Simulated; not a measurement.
# Timings for C2H4OSi: PBE, CCSD(T) and more

C2H4OSi (SMILES [SiH2]=C1CO1) has 8 atoms, and is taken here as neutral and with spin multiplicity 1. A run at the CCSD(T)/def2-TZVPP level (191 basis functions) needed 54 s, on 2 threads of an Arm Neoverse V2. Every run below took under a minute.

Neighbour distances include: Si–C 1.73 Å, C–O 1.35 to 1.45 Å, C–C 1.44 Å, Si–H 1.48 Å. Single points, computed with an electronic-structure code. Settings: def2-TZVPP (191 functions). Each run used 2 threads of an Arm Neoverse V2.

| Method | Energy (hartree) | Correlation energy (hartree) | HOMO–LUMO gap (eV) | Wall time | Notes |
| --- | --- | --- | --- | --- | --- |
| PBE-D4 | −442.96479 | – | – | 2.0 s |  |
| r²SCAN-D4 | −443.17575 | – | – | 4.4 s |  |
| B3LYP-D4 | −443.31547 | – | – | 2.8 s |  |
| PBE0-D4 | −442.98926 | – | 4.65 | 2.8 s |  |
| ωB97M-V | −443.20008 | – | – | 9.0 s |  |
| CCSD(T) | −442.53200 | −0.74165 | – | 54 s | 8 frozen orbitals |

With matching settings and hardware, r²SCAN-D4 took about 2.2 times as long as PBE-D4, ωB97M-V about 4.5 times and CCSD(T) about 27 times.

The CCSD(T) run was launched with `dft run in.yaml --threads 2 --pin off --events-out ev --progress --plain --max-ram 4352MiB`.

Times are wall-clock times, each measured once on a shared host, where other jobs can slow it. The program was a development build of December 2026, and later builds may differ in speed. Unless noted, its times include a search for a lower state from other starts. The results hold for the settings shown, and need not be converged.
